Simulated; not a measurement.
# How long does r²SCAN take for C2HBGe?

C2HBGe has 5 atoms, and is taken here as neutral and with spin multiplicity 1. A run at the r²SCAN-D4/def2-SVP level (79 basis functions) took 6.3 s, on 1 thread of an AMD EPYC (Zen 3). Every run below took under ten seconds.

Neighbour distances include: Ge–C 1.87 Å, B–Ge 2.27 Å, C–C 1.33 Å, B–C 1.57 to 1.61 Å. Single points, computed with an electronic-structure code. Each one ran with 1 thread of an AMD EPYC (Zen 3).
- r²SCAN-D4 (def2-SVP, 79 functions; no search from other starts): 6.3 s; energy −2178.10500 hartree
- HF (STO-3G, 34 functions): 1.3 s; energy −2151.30155 hartree

No cost ratio is given, since the runs differ in settings. A busy host probably lengthened the run of r²SCAN-D4/def2-SVP.

The r²SCAN-D4/def2-SVP run was launched with `dft run input.yaml --threads 1 --pin off --max-ram 2610MiB --events-out events.jsonl --progress --plain --runs-dir runs`.

Times are wall-clock times, each measured once on a shared host, where other jobs can slow it. The program was a development build of December 2026, and later builds may differ in speed. Unless noted, its times include a search for a lower state from other starts. Results belong to these settings; their convergence is not shown here.
